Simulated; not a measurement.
# How long does r²SCAN take for CuSi3HF?

CuSi3HF has 6 atoms, and is taken here as neutral and with spin multiplicity 2. A run at the r²SCAN-D4/def2-SVP level (104 basis functions) finished in 9.0 s, on 2 threads of an Intel Xeon Platinum 8375C (Ice Lake). Every run below took under a minute.

Neighbour distances: Cu–Si 2.92 to 2.95 Å, Cu–F 1.77 Å, Si–Si 2.22 Å, Cu–H 1.42 Å. Single points, run with an electronic-structure code. Settings: unrestricted. Each run used 2 threads of an Intel Xeon Platinum 8375C (Ice Lake).

| Method | Basis | Energy (hartree) | Wall time | Notes |
| --- | --- | --- | --- | --- |
| r²SCAN-D4 | def2-SVP (104 functions) | −2608.60058 | 9.0 s | no search from other starts |
| HF | STO-3G (51 functions) | −2575.71995 | 42 s |  |

No ratio is drawn from the two times, since the runs differ in settings. ⟨S²⟩ of the unrestricted determinant reaches 2.87, against 0.75 for a pure spin state.

The r²SCAN-D4/def2-SVP run was launched with `dft run input.yaml --threads 2 --pin off --max-ram 4350MiB --events-out events.jsonl --progress --plain --runs-dir runs`.

Each time is the wall time of a single run on a shared host, where other jobs can slow it. The program was a development build of December 2026, and later builds may differ in speed. Unless noted, its times include a search for a lower state from other starts. The results hold for the settings shown, and need not be converged.
